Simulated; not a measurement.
# BH4Cl: results and run times by method

BH4Cl has 6 atoms, and is taken here as neutral and with spin multiplicity 1. A run at the CCSD(T)/def2-TZVPP level (129 basis functions) needed 2.6 s, on 2 threads of an Arm Neoverse V1.

Neighbour distances: B–Cl 1.73 Å, B–H 1.19 Å, H–H 0.75 Å. No bond of normal length joins BH2Cl and H2, which come within 2.94 Å. The geometry need not be a minimum. Single points, computed with an electronic-structure code. Hardware for each run: 2 threads of an Arm Neoverse V1.

| Method | Basis | Energy (hartree) | Correlation energy (hartree) | HOMO–LUMO gap (eV) | Wall time | Notes |
| --- | --- | --- | --- | --- | --- | --- |
| BLYP-D4 | def2-TZVPP (129 functions) | −487.44166 | – | – | 0.85 s |  |
| PBE-D4 | def2-TZVPP (129 functions) | −487.21746 | – | – | 0.85 s |  |
| B97M-V | def2-TZVPP (129 functions) | −487.35078 | – | – | 3.6 s |  |
| r²SCAN-D4 | def2-TZVPP (129 functions) | −487.40773 | – | – | 1.8 s |  |
| HF | STO-3G (18 functions) | −481.24469 | – | – | 0.05 s |  |
| B3LYP-D4 | def2-TZVPP (129 functions) | −487.49442 | – | – | 1.1 s |  |
| PBE0-D4 | def2-TZVPP (129 functions) | −487.26614 | – | 6.91 | 1.0 s |  |
| ωB97M-V | def2-TZVPP (129 functions) | −487.40656 | – | – | 3.3 s |  |
| PBE-QIDH | def2-TZVPP (129 functions) | −487.18008 | – | – | 1.5 s | 6 frozen orbitals |
| MP2 | def2-QZVPP (247 functions) | −486.89243 | −0.35495 | – | 3.9 s | 6 frozen orbitals |
| RPA@PBE | def2-TZVPP (129 functions) | −487.09832 | −0.59795 | – | 1.5 s | 6 frozen orbitals |
| CCSD(T) | def2-TZVPP (129 functions) | −486.90087 | −0.37805 | – | 2.6 s | 6 frozen orbitals |

On like hardware and at like settings, PBE-QIDH/def2-TZVPP took about 0.42 times as long as B97M-V/def2-TZVPP, RPA@PBE/def2-TZVPP about 0.42 times and CCSD(T)/def2-TZVPP about 0.73 times. A ratio under one can come from fewer iterations or a quieter host. No ratio to B97M-V/def2-TZVPP is drawn for MP2/def2-QZVPP, since the runs differ in settings.

The CCSD(T)/def2-TZVPP run was launched with `dft run in.yaml --threads 2 --pin off --events-out ev --progress --plain --max-ram 4352MiB`.

Times are wall-clock times, each measured once on a shared host, where other jobs can slow it. The times of the program are those of a development build of December 2026. Unless noted, its times include a search for a lower state from other starts. Results belong to these settings; their convergence is not shown here.
